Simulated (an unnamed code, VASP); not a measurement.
# The cost of calculations on GaAl2P3

The system is a crystal of composition GaAl2P3. A run at the HSE06 level (6 atoms, 6×6×2 k mesh) needed 54 s in the unnamed code, on 4 threads of an Arm Neoverse N1.

Cell: 6 atoms, space group P3m1, edges of 3.868, 3.868 and 9.474 Å, angles of 90°, 90° and 120°, 20.46 Å³ per atom. Single points with forces and stress, computed with the unnamed code. Settings: a 6×6×2 k mesh; no spin polarisation.

| Method | Basis | Gap (eV) | Pressure (GPa) | Largest force (eV/Å) | Wall time | Hardware | Notes |
| --- | --- | --- | --- | --- | --- | --- | --- |
| PBE | PAW, 420 eV | 1.57 | 1.7 | 0.067 | 2.0 s | 4 threads, Arm Neoverse N1 |  |
| r²SCAN | PAW, 500 eV | 1.87 | 0.0 | 0.006 | 6.3 s | 2 threads, Arm Neoverse V1 |  |
| HSE06 | PAW, 420 eV | 2.24 | 0.1 | 0.042 | 54 s | 4 threads, Arm Neoverse N1 |  |
| PBE0 | PAW, 420 eV | 2.91 | 0.0 | 0.033 | 76 s | 4 threads, Arm Neoverse V1 | also bands on a path |

With matching settings and hardware, HSE06 took about 26 times as long as PBE. No ratio to PBE is drawn for r²SCAN or PBE0, since the runs differ in hardware and settings. From PBE to HSE06 the gap goes from 1.57 to 2.24 eV.

Starting cell: 6 atoms, space group P3m1, edges of 3.895, 3.895 and 9.538 Å, angles of 90°, 90° and 120°, 20.88 Å³ per atom. Relaxation of cell and atoms, run with VASP 6.6.1. Settings: plane waves to 600 eV with PAW (Al, Ga_d, P); a 12×12×4 k mesh; no spin polarisation; r²SCAN. Result: relaxed volume 20.41 Å³/atom, gap 1.87 eV.

The HSE06 run was launched with `dft run input.yaml --threads 4 --pin off --max-ram 4608MiB --backend cpu --events-out ev --progress --plain --runs-dir out`.

Times are wall-clock times, each measured once on a shared host, where other jobs can slow it. The times of the unnamed code are those of a development build of December 2026. Gaps are read on the k mesh, which can miss the band edges. The results hold for the settings shown, and need not be converged.
